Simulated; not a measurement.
# C4H5ClF2Si: results and run times by method

C4H5ClF2Si (SMILES FC(Cl)=C(F)C1C[SiH2]1) has 13 atoms, and is taken here as neutral and with spin multiplicity 1. A run at the CCSD(T)/def2-SVP level (145 basis functions) took 36 s, on 4 threads of an Arm Neoverse V1.

Neighbour distances include: C–Cl 1.73 Å, Si–C 1.86 to 1.89 Å, C–F 1.33 to 1.35 Å, C–C 1.34 to 1.55 Å. Single points, run with an electronic-structure code. Hardware for each run: 4 threads of an Arm Neoverse V1.
- MP2 (def2-TZVPP, 340 functions; 16 frozen orbitals): 16 s; energy −1103.21291 hartree, correlation energy −1.44855 hartree
- CCSD(T) (def2-SVP, 145 functions; 16 frozen orbitals): 36 s; energy −1102.30499 hartree, correlation energy −1.22489 hartree

No cost ratio is given, since the runs differ in settings.

Another geometry was used too. Neighbour distances include: C–Cl 1.72 Å, Si–C 1.87 to 1.93 Å, C–F 1.34 to 1.36 Å, C–C 1.34 to 1.54 Å. Single point, computed with an electronic-structure code. Settings: def2-SVP (145 functions); no search from other starts. r²SCAN-D4 took 2.5 s on 4 threads of an Arm Neoverse V1. Result: energy −1103.99870 hartree.

The CCSD(T)/def2-SVP run was launched with `dft run input.yaml --threads 4 --pin off --max-ram 7830MiB --events-out events.jsonl --progress --plain --runs-dir runs`.

Each time is the wall time of a single run on a shared host, where other jobs can slow it. The times of the program are those of a development build of December 2026. Unless noted, its times include a search for a lower state from other starts. The results hold for the settings shown, and need not be converged.
